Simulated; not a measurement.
C4H5B: results and run times by method

C4H5B has 10 atoms, and is taken here with a charge of +1 and with spin multiplicity 2. A run at the B3LYP5/aug-cc-pVTZ level (345 basis functions) finished in 27 s, on 2 threads of an Arm Neoverse V2. Every run below took under a minute.

Neighbour distances: C–C 1.26 to 1.33 Å, B–C 1.53 Å, C–H 1.09 Å, B–H 1.19 to 1.20 Å. Single point with forces, computed with an electronic-structure code. Settings: def2-SVP (95 functions); restricted open-shell. RPBE-D3(BJ)-ATM took 13 s on 2 threads of an Arm Neoverse V2. Result: energy −179.74867 hartree.

Another geometry was used too. Neighbour distances: C–C 1.14 to 1.50 Å, B–C 1.65 Å, C–H 0.92 to 1.29 Å, B–H 1.11 to 1.18 Å. The geometry need not be a minimum. Single point, computed with an electronic-structure code. Settings: aug-cc-pVTZ (345 functions); unrestricted. B3LYP5 took 27 s on 2 threads of an Arm Neoverse V2. Result: energy −179.66923 hartree.

The B3LYP5/aug-cc-pVTZ run was launched with:
    dft run in.yaml --threads 2 --pin off --events-out ev --progress --plain --max-ram 4352MiB

Times are wall-clock times, each measured once on a host shared with other jobs, which makes it rough. The times of the program are those of a development build of December 2026. Unless noted, its times include a search for a lower state from other starts. Results belong to these settings; their convergence is not shown here.
